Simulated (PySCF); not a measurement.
# C19H24: results and run times by method

C19H24 (SMILES CC(C)(CC(C)(C)c1ccccc1)c1ccccc1) has 43 atoms, and is taken here as neutral and with spin multiplicity 1. An NMR calculation at the ωB97X-D/6-31G* level (314 basis functions) needed 4.4 min in PySCF, on 1 thread of an Arm Neoverse V1. Every run below took under five minutes.

Neighbour distances: C–C 1.38 to 1.55 Å, C–H 1.08 to 1.09 Å. NMR calculations, computed with PySCF 2.14.0 (with in-house routines). Settings: 6-31G* (314 functions); density fitting. Hardware for each run: 1 thread of an Arm Neoverse V1.
- OPBE: 4.6 min; mean C shielding 107.4 ppm, mean H shielding 28.46 ppm, HOMO–LUMO gap 4.92 eV
- ωB97X-D: 4.4 min; mean C shielding 103.9 ppm, mean H shielding 28.55 ppm, HOMO–LUMO gap 10.29 eV

On like hardware and at like settings, ωB97X-D took about as long as OPBE.

Times are wall-clock times, each measured once on a host shared with other jobs, which makes it rough. The results hold for the settings shown, and need not be converged.
